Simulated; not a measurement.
# How long does CCSD(T) take for B2SiH5OCl?

B2SiH5OCl (SMILES [SiH3]BOBCl) has 10 atoms, and is taken here as neutral and with spin multiplicity 1. A run at the CCSD(T)/def2-SVP level (103 basis functions) needed 5.7 s, on 2 threads of an Intel Xeon 6975P-C (Granite Rapids). Every run below took under ten seconds.

Neighbour distances include: B–Cl 1.76 Å, B–Si 2.03 Å, B–O 1.33 to 1.34 Å, Si–H 1.50 Å. Single points, computed with an electronic-structure code. Each run used 2 threads of an Intel Xeon 6975P-C (Granite Rapids).

| Method | Basis | Energy (hartree) | Correlation energy (hartree) | HOMO–LUMO gap (eV) | Dipole (D) | Wall time | Notes |
| --- | --- | --- | --- | --- | --- | --- | --- |
| PBE0 | def2-TZVPD (248 functions) | −877.36039 | – | 6.35 | 0.93 | 6.9 s | also forces |
| MP2 | def2-TZVPP (247 functions) | −876.49706 | −0.73930 | – | – | 4.5 s | 13 frozen orbitals |
| CCSD(T) | def2-SVP (103 functions) | −876.00631 | −0.65242 | – | – | 5.7 s | 13 frozen orbitals |

No ratio to PBE0/def2-TZVPD is drawn for MP2/def2-TZVPP or CCSD(T)/def2-SVP, since the runs differ in settings.

Another geometry was used too. Neighbour distances include: B–Cl 1.75 Å, B–Si 1.98 Å, B–O 1.30 to 1.31 Å, Si–H 1.47 Å. Single point, computed with an electronic-structure code. Settings: def2-SVP (103 functions); no search from other starts. r²SCAN-D4 took 1.1 s on 2 threads of an Intel Xeon 6975P-C (Granite Rapids). Result: energy −877.25631 hartree, HOMO–LUMO gap 4.85 eV.

The CCSD(T)/def2-SVP run was launched with `dft run input.yaml --threads 2 --pin off --max-ram 4350MiB --events-out events.jsonl --progress --plain --runs-dir runs`.

Each time is the wall time of a single run on a host shared with other jobs, which makes it rough. The times of the program are those of a development build of December 2026. Unless noted, its times include a search for a lower state from other starts. The results hold for the settings shown, and need not be converged.
